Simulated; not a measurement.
# How long does r²SCAN take for CuO2F?

The system is a crystal of composition CuO2F. A run at the r²SCAN level (8 atoms, 6×6×6 k mesh) needed 26 s, on 2 threads of an Arm Neoverse V1.

Cell: 8 atoms, space group C222_1, edges of 4.247, 4.247 and 4.546 Å, angles of 90°, 90° and 85°, 10.21 Å³ per atom. Single points with forces, stress and bands on a path, computed with an electronic-structure code. Settings: a 6×6×6 k mesh; no spin polarisation. Each run used 2 threads of an Arm Neoverse V1.
- PBE (plane waves to 420 eV with PAW): 14 s; no gap, pressure 8.6 GPa, largest force 0.222 eV/Å
- r²SCAN (plane waves to 500 eV with PAW): 26 s; no gap, pressure 1.5 GPa, largest force 0.059 eV/Å

No cost ratio is given, since the runs differ in settings.

The r²SCAN run was launched with `dft run input.yaml --threads 2 --pin off --max-ram 3686MiB --backend cpu --events-out ev --progress --plain --runs-dir out`.

Each time is the wall time of a single run on a host shared with other jobs, which makes it rough. The times of the program are those of a development build of December 2026. The results hold for the settings shown, and need not be converged.
